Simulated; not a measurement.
# How long does CCSD(T) take for C2H6BSi?

C2H6BSi (SMILES C=CB[SiH2+]) has 10 atoms, and is taken here with a charge of +1 and with spin multiplicity 1. A run at the CCSD(T)/def2-TZVPP level (219 basis functions) took 67 s, on 2 threads of an Arm Neoverse V1.

Neighbour distances include: B–Si 1.99 Å, C–C 1.35 Å, B–C 1.50 Å, Si–H 1.48 Å. Single points, computed with an electronic-structure code. Settings: def2-TZVPP (219 functions). Each one ran with 2 threads of an Arm Neoverse V1.

| Method | Energy (hartree) | Correlation energy (hartree) | HOMO–LUMO gap (eV) | Wall time | Notes |
| --- | --- | --- | --- | --- | --- |
| PBE-D4 | −393.54224 | – | – | 2.3 s |  |
| r²SCAN-D4 | −393.74521 | – | – | 4.8 s |  |
| B3LYP-D4 | −393.88892 | – | – | 3.0 s |  |
| PBE0-D4 | −393.58679 | – | 4.46 | 3.3 s |  |
| ωB97M-V | −393.76073 | – | – | 10 s |  |
| CCSD(T) | −393.14638 | −0.58107 | – | 67 s | 8 frozen orbitals |

At the same numerical settings on the same kind of machine, r²SCAN-D4 took about 2.1 times as long as PBE-D4, ωB97M-V about 4.3 times and CCSD(T) about 29 times.

The CCSD(T) run was launched with `dft run in.yaml --threads 2 --pin off --events-out ev --progress --plain --max-ram 4352MiB`.

Each time is the wall time of a single run on a shared host, where other jobs can slow it. The program was a development build of December 2026, and later builds may differ in speed. Unless noted, its times include a search for a lower state from other starts. The results hold for the settings shown, and need not be converged.
